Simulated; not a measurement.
# The cost of calculations on CHAlF2Si

CHAlF2Si has 6 atoms, and is taken here as neutral and with spin multiplicity 1. A run at the CCSD(T)/def2-TZVPP level (191 basis functions) finished in 69 s, on 2 threads of an Arm Neoverse V2. Every run below took under five minutes.

Neighbour distances include: Al–Si 2.87 Å, Al–F 1.64 to 1.65 Å, Si–C 1.69 Å, Al–C 1.91 Å. Single points, run with an electronic-structure code. Settings: def2-TZVPP (191 functions). Each one ran with 2 threads of an Arm Neoverse V2.
- PBE-D4: 2.2 s; energy −770.02296 hartree
- r²SCAN-D4: 4.9 s; energy −770.38480 hartree
- B3LYP-D4: 2.9 s; energy −770.59408 hartree
- PBE0-D4: 3.5 s; energy −770.06841 hartree, HOMO–LUMO gap 4.93 eV
- ωB97M-V: 9.5 s; energy −770.45655 hartree
- CCSD(T) (13 frozen orbitals): 69 s; energy −769.28155 hartree, correlation energy −0.87454 hartree

At the same numerical settings on the same kind of machine, r²SCAN-D4 took about 2.2 times as long as PBE-D4, ωB97M-V about 4.3 times and CCSD(T) about 31 times.

The CCSD(T) run was launched with `dft run in.yaml --threads 2 --pin off --events-out ev --progress --plain --max-ram 4352MiB`.

Each time is the wall time of a single run on a host shared with other jobs, which makes it rough. The program was a development build of December 2026, and later builds may differ in speed. Unless noted, its times include a search for a lower state from other starts. Results belong to these settings; their convergence is not shown here.
